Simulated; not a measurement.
# The cost of calculations on C8H24Al2P2

C8H24Al2P2 has 36 atoms, and is taken here as neutral and with spin multiplicity 3, which need not be its ground state. A run at the PBE0-D4/def2-SVP level (304 basis functions) took 23 s, on 4 threads of an Intel Xeon 6975P-C (Granite Rapids). Every run below took under a minute.

Neighbour distances include: Al–P 2.47 to 2.48 Å, Al–C 1.99 Å, C–C 1.54 Å, P–H 1.43 Å. Single points, run with an electronic-structure code. Settings: def2-SVP (304 functions); unrestricted; no search from other starts. Hardware for each run: 4 threads of an Intel Xeon 6975P-C (Granite Rapids).

| Method | Energy (hartree) | Wall time | Notes |
| --- | --- | --- | --- |
| PBE-D4 | −1485.17396 | 9.5 s | started from an earlier run |
| r²SCAN-D4 | −1485.89922 | 18 s | started from an earlier run |
| PBE0-D4 | −1485.34267 | 23 s |  |

No ratio to PBE-D4 is drawn for r²SCAN-D4 or PBE0-D4, because of different settings or a start from an earlier run.

The PBE0-D4 run was launched with `dft run in.yaml --threads 4 --pin off --events-out ev --progress --plain --max-ram 6963MiB`.

Each time is the wall time of a single run on a shared host, where other jobs can slow it. The program was a development build of December 2026, and later builds may differ in speed. Results belong to these settings; their convergence is not shown here.
